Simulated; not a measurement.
Timings for C2H9NOSi: PBE, CCSD(T) and more

C2H9NOSi (SMILES C[SiH2]NCO) has 14 atoms, and is taken here as neutral and with spin multiplicity 1. A run at the CCSD(T)/def2-TZVPP level (292 basis functions) took 2.1 min, on 4 threads of an Intel Xeon Platinum 8559C (Emerald Rapids). Every run below took under five minutes.

Neighbour distances include: Si–N 1.72 Å, Si–C 1.87 Å, C–O 1.41 Å, C–N 1.43 Å. Single points, run with an electronic-structure code. Each one ran with 4 threads of an Intel Xeon Platinum 8559C (Emerald Rapids).

Method     Basis                       Energy (hartree)  Correlation energy (hartree)  HOMO–LUMO gap (eV)  Dipole (D)  Wall time  Notes
PBE-D4     def2-TZVPP (292 functions)  −500.81372        –                             5.57                1.28        2.1 s      also forces
r²SCAN-D4  def2-TZVPP (292 functions)  −501.07649        –                             6.38                1.32        3.1 s      also forces
PBE0-D4    def2-TZVPP (292 functions)  −500.86195        –                             7.79                –           2.4 s
ωB97M-V    def2-TZVPP (292 functions)  −501.10233        –                             11.63               1.36        7.5 s      also forces
ωB97X-V    def2-TZVPP (292 functions)  −501.11060        –                             12.12               –           5.5 s
B2PLYP     def2-TZVPP (292 functions)  −500.92883        –                             –                   –           4.4 s      9 frozen orbitals
MP2        def2-QZVPP (568 functions)  −500.36496        −0.99803                      –                   –           20 s       9 frozen orbitals
CCSD(T)    def2-TZVPP (292 functions)  −500.36405        −1.01666                      –                   –           2.1 min    9 frozen orbitals

With matching settings and hardware, r²SCAN-D4/def2-TZVPP took about 1.4 times as long as PBE-D4/def2-TZVPP, and ωB97M-V/def2-TZVPP about 3.5 times. No ratio to PBE-D4/def2-TZVPP is drawn for the other higher levels, since the runs differ in settings.

The CCSD(T)/def2-TZVPP run was launched with:
    dft run in.yaml --threads 4 --pin off --events-out ev --progress --plain --max-ram 10444MiB

Each time is the wall time of a single run on a shared host, where other jobs can slow it. The times of the program are those of a development build of December 2026. Unless noted, its times include a search for a lower state from other starts. Results belong to these settings; their convergence is not shown here.
